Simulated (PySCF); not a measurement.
# Timings for C5H10S: KT3 and HSE06

C5H10S (SMILES SCCC1CC1) has 16 atoms, and is taken here as neutral and with spin multiplicity 1. An NMR calculation at the HSE06/6-311G** level (176 basis functions) needed 33 s in PySCF, on 1 thread of an Arm Neoverse V2. Every run below took under a minute.

Neighbour distances: C–S 1.83 Å, C–C 1.50 to 1.52 Å, S–H 1.33 Å, C–H 1.08 to 1.09 Å. NMR calculations with field gradients, run with PySCF 2.14.0 (with in-house routines). Settings: density fitting. Hardware for each run: 1 thread of an Arm Neoverse V2.

| Method | Basis | Mean C shielding (ppm) | Mean H shielding (ppm) | HOMO–LUMO gap (eV) | Wall time | Notes |
| --- | --- | --- | --- | --- | --- | --- |
| KT3 | aug-pcSseg-1 (253 functions) | 163.3 | 30.36 | 4.73 | 49 s | also a triplet excitation |
| HSE06 | 6-311G** (176 functions) | 168.9 | 30.78 | 6.67 | 33 s |  |

No cost ratio is given, since the runs differ in settings.

Times are wall-clock times, each measured once on a shared host, where other jobs can slow it. Results belong to these settings; their convergence is not shown here.
